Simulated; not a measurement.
# How long does CCSD(T) take for C3H7Al?

C3H7Al (SMILES C[CH][Al+][CH3]) has 11 atoms, and is taken here with a charge of +1 and with spin multiplicity 2. A run at the CCSD(T)/def2-SVP level (95 basis functions) took 8.4 s, on 2 threads of an Intel Xeon Platinum 8488C (Sapphire Rapids). Every run below took under ten seconds.

Neighbour distances: Al–C 1.89 to 1.92 Å, C–C 1.49 Å, C–H 1.10 to 1.11 Å. Single points, run with an electronic-structure code. Settings: unrestricted. Each one ran with 2 threads of an Intel Xeon Platinum 8488C (Sapphire Rapids).

| Method | Basis | Energy (hartree) | Correlation energy (hartree) | Wall time | Notes |
| --- | --- | --- | --- | --- | --- |
| PBE0 | def2-TZVPD (217 functions) | −360.43065 | – | 6.0 s | also forces |
| MP2 | def2-TZVPP (233 functions) | −359.91623 | −0.54644 | 5.1 s | 8 frozen orbitals |
| CCSD(T) | def2-SVP (95 functions) | −359.67078 | −0.51444 | 8.4 s | 8 frozen orbitals |

No ratio to PBE0/def2-TZVPD is drawn for MP2/def2-TZVPP or CCSD(T)/def2-SVP, since the runs differ in settings.

Another geometry was used too. Neighbour distances: Al–C 1.92 to 1.96 Å, C–C 1.49 Å, C–H 1.09 to 1.10 Å. Single point, computed with an electronic-structure code. Settings: def2-SVP (95 functions); unrestricted; no search from other starts. r²SCAN-D4 took 1.5 s on 2 threads of an Intel Xeon Platinum 8488C (Sapphire Rapids). Result: energy −360.37642 hartree.

The CCSD(T)/def2-SVP run was launched with `dft run input.yaml --threads 2 --pin off --max-ram 4350MiB --events-out events.jsonl --progress --plain --runs-dir runs`.

Each time is the wall time of a single run on a shared host, where other jobs can slow it. The program was a development build of December 2026, and later builds may differ in speed. Unless noted, its times include a search for a lower state from other starts. Results belong to these settings; their convergence is not shown here.
